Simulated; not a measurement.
# Zr4Si4: results and run times by method

Zr4Si4 has 8 atoms, and is taken here as neutral and with spin multiplicity 5, which need not be its ground state. A run at the PBE0-D4/def2-TZVP level (308 basis functions) finished in 67 s, on 4 threads of an Arm Neoverse V1, building on an earlier run. Every run below took under five minutes.

Neighbour distances: Zr–Zr 2.84 to 3.33 Å, Zr–Si 2.59 to 2.76 Å, Si–Si 2.40 to 2.54 Å. Single points, run with an electronic-structure code. Settings: def2-TZVP (308 functions); unrestricted; no search from other starts; core potential; started from an earlier run. Each one ran with 4 threads of an Arm Neoverse V1.
- PBE-D4: 26 s; energy −1345.74072 hartree
- r²SCAN-D4: 66 s; energy −1346.20539 hartree
- PBE0-D4: 67 s; energy −1345.69124 hartree
- r²SCANh-D4: 1.7 min; energy −1346.12568 hartree

No ratio to PBE-D4 is drawn for r²SCAN-D4, PBE0-D4 or r²SCANh-D4, because of a start from an earlier run. ⟨S²⟩ of the unrestricted determinant reaches 6.16, against 6.00 for a pure spin state.

The PBE0-D4 run was launched with `dft run in.yaml --threads 4 --pin off --events-out ev --progress --plain --max-ram 6963MiB`.

Each time is the wall time of a single run on a shared host, where other jobs can slow it. The times of the program are those of a development build of December 2026. The results hold for the settings shown, and need not be converged.
